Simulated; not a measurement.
# What r²SCAN and PBE0 cost for CH4OSZn

CH4OSZn (SMILES C[S][Zn][OH]) has 8 atoms, and is taken here as neutral and with spin multiplicity 3, which need not be its ground state. A run at the PBE0/def2-TZVPD level (210 basis functions) needed 36 s, on 2 threads of an Arm Neoverse V1. Every run below took under a minute.

Neighbour distances include: Zn–S 2.18 Å, Zn–O 1.78 Å, C–S 1.85 Å, O–H 0.97 Å. Single point, run with an electronic-structure code. Settings: def2-TZVPD (210 functions); unrestricted. PBE0 took 36 s on 2 threads of an Arm Neoverse V1. Result: energy −2292.75712 hartree.

Another geometry was used too. Neighbour distances include: Zn–S 2.23 Å, Zn–O 1.74 Å, C–S 1.82 Å, O–H 0.95 Å. Single point, computed with an electronic-structure code. Settings: def2-SVP (97 functions); unrestricted; no search from other starts. r²SCAN-D4 took 3.9 s on 2 threads of an Arm Neoverse V1. Result: energy −2292.66464 hartree.

The PBE0/def2-TZVPD run was launched with `dft run input.yaml --threads 2 --pin off --max-ram 4350MiB --events-out events.jsonl --progress --plain --runs-dir runs`.

Times are wall-clock times, each measured once on a shared host, where other jobs can slow it. The program was a development build of December 2026, and later builds may differ in speed. Unless noted, its times include a search for a lower state from other starts. The results hold for the settings shown, and need not be converged.
